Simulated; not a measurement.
# CH2NaS at 6 levels of theory: results, times and hardware

CH2NaS has 5 atoms, and is taken here as neutral and with spin multiplicity 2. A run at the CCSD(T)/def2-TZVPP level (133 basis functions) needed 55 s, on 2 threads of an Arm Neoverse V2. Every run below took under a minute.

Neighbour distances: C–S 1.73 Å, Na–C 2.24 Å, S–H 1.35 Å, C–H 1.10 Å. Single points, run with an electronic-structure code. Settings: def2-TZVPP (133 functions); unrestricted. Hardware for each run: 2 threads of an Arm Neoverse V2.

| Method | Energy (hartree) | Correlation energy (hartree) | Wall time | Notes |
| --- | --- | --- | --- | --- |
| PBE-D4 | −599.40376 | – | 6.0 s |  |
| r²SCAN-D4 | −599.66100 | – | 7.0 s |  |
| B3LYP-D4 | −599.77960 | – | 5.5 s |  |
| PBE0-D4 | −599.45245 | – | 5.0 s |  |
| ωB97M-V | −599.67944 | – | 14 s |  |
| CCSD(T) | −598.92414 | −0.55556 | 55 s | 7 frozen orbitals |

No ratio to PBE-D4 is drawn for the higher levels, because of different settings or searches for a lower state.

The CCSD(T) run was launched with `dft run in.yaml --threads 2 --pin off --events-out ev --progress --plain --max-ram 4352MiB`.

Each time is the wall time of a single run on a host shared with other jobs, which makes it rough. The program was a development build of December 2026, and later builds may differ in speed. Unless noted, its times include a search for a lower state from other starts. The results hold for the settings shown, and need not be converged.
